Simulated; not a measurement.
What PBE and CCSD(T) cost for CH8SSiSn

CH8SSiSn (SMILES [SiH3][CH2][SnH2][SH]) has 12 atoms, and is taken here as neutral and with spin multiplicity 1. A run at the CCSD(T)/def2-TZVPP level (277 basis functions) finished in 3.6 min, on 4 threads of an Arm Neoverse V2. Every run below took under five minutes.

Neighbour distances include: Sn–S 2.41 Å, Sn–C 2.15 Å, Si–C 1.87 Å, Sn–H 1.70 to 1.71 Å. Single points, computed with an electronic-structure code. Settings: core potential. Each run used 4 threads of an Arm Neoverse V2.

Method     Basis                       Energy (hartree)  Correlation energy (hartree)  HOMO–LUMO gap (eV)  Dipole (D)  Wall time  Notes
PBE-D4     def2-TZVPP (277 functions)  −944.56444        –                             4.75                2.12        2.8 s      also forces
r²SCAN-D4  def2-TZVPP (277 functions)  −944.95330        –                             5.32                2.23        5.5 s      also forces
B3LYP-D4   def2-TZVPP (277 functions)  −945.08978        –                             6.28                2.17        5.5 s      also forces
PBE0-D4    def2-TZVPP (277 functions)  −944.65056        –                             6.80                –           3.5 s
ωB97X-V    def2-TZVPP (277 functions)  −944.81970        –                             11.02               –           9.0 s
B2PLYP     def2-TZVPP (277 functions)  −944.44710        –                             –                   –           6.5 s      15 frozen orbitals
MP2        def2-QZVPP (519 functions)  −943.48880        −1.07119                      –                   –           22 s       15 frozen orbitals
CCSD(T)    def2-TZVPP (277 functions)  −943.30074        −0.90744                      –                   –           3.6 min    15 frozen orbitals

With matching settings and hardware, r²SCAN-D4/def2-TZVPP took about 2.0 times as long as PBE-D4/def2-TZVPP, and B3LYP-D4/def2-TZVPP about 2.0 times. No ratio to PBE-D4/def2-TZVPP is drawn for the other higher levels, since the runs differ in settings.

The CCSD(T)/def2-TZVPP run was launched with:
    dft run in.yaml --threads 4 --pin off --events-out ev --progress --plain --max-ram 10444MiB

Each time is the wall time of a single run on a shared host, where other jobs can slow it. The program was a development build of December 2026, and later builds may differ in speed. Unless noted, its times include a search for a lower state from other starts. The results hold for the settings shown, and need not be converged.
